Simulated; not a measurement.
Timings for C6H4ClFO: r²SCAN, CCSD(T) and more

C6H4ClFO (SMILES Oc1ccc(F)c(Cl)c1) has 13 atoms, and is taken here as neutral and with spin multiplicity 1. A run at the CCSD(T)/def2-SVP level (150 basis functions) needed 46 s, on 4 threads of an AMD EPYC 7R43 (Zen 3). Every run below took under a minute.

Neighbour distances include: C–Cl 1.74 Å, C–F 1.34 Å, C–O 1.36 Å, C–C 1.40 to 1.41 Å. Single points, run with an electronic-structure code. Hardware for each run: 4 threads of an AMD EPYC 7R43 (Zen 3).

Method   Basis                       Energy (hartree)  Correlation energy (hartree)  Wall time  Notes
MP2      def2-TZVPP (346 functions)  −865.09842        −1.60845                      13 s       13 frozen orbitals
CCSD(T)  def2-SVP (150 functions)    −864.22634        −1.36434                      46 s       13 frozen orbitals

No cost ratio is given, since the runs differ in settings.

Another geometry was used too. Neighbour distances include: C–Cl 1.72 Å, C–F 1.35 Å, C–O 1.35 Å, C–C 1.38 to 1.39 Å. Single point, computed with an electronic-structure code. Settings: def2-SVP (150 functions); no search from other starts. r²SCAN-D4 took 2.5 s on 4 threads of an AMD EPYC 7R43 (Zen 3). Result: energy −865.62104 hartree.

The CCSD(T)/def2-SVP run was launched with:
    dft run input.yaml --threads 4 --pin off --max-ram 7830MiB --events-out events.jsonl --progress --plain --runs-dir runs

Each time is the wall time of a single run on a shared host, where other jobs can slow it. The program was a development build of December 2026, and later builds may differ in speed. Unless noted, its times include a search for a lower state from other starts. The results hold for the settings shown, and need not be converged.
